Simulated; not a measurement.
# The cost of calculations on CH5LiSSi

CH5LiSSi has 9 atoms, and is taken here as neutral and with spin multiplicity 1. A run at the r²SCAN-D4/def2-SVP level (84 basis functions) finished in 1.6 s, on 2 threads of an Arm Neoverse V1. Every run below took under ten seconds.

Neighbour distances include: C–S 1.78 Å, Si–C 1.74 Å, Li–Si 2.56 Å, Li–C 2.06 Å. No bond of normal length joins its 5 pieces, which come within 0.81 Å. Single points, computed with an electronic-structure code. Each run used 2 threads of an Arm Neoverse V1.

| Method | Basis | Energy (hartree) | Wall time | Notes |
| --- | --- | --- | --- | --- |
| r²SCAN-D4 | def2-SVP (84 functions) | −735.83291 | 1.6 s | no search from other starts |
| HF | STO-3G (33 functions) | −726.19799 | 0.12 s |  |

No ratio is drawn from the two times, since the runs differ in settings.

The r²SCAN-D4/def2-SVP run was launched with `dft run input.yaml --threads 2 --pin off --max-ram 4350MiB --events-out events.jsonl --progress --plain --runs-dir runs`.

Each time is the wall time of a single run on a host shared with other jobs, which makes it rough. The times of the program are those of a development build of December 2026. Unless noted, its times include a search for a lower state from other starts. Results belong to these settings; their convergence is not shown here.
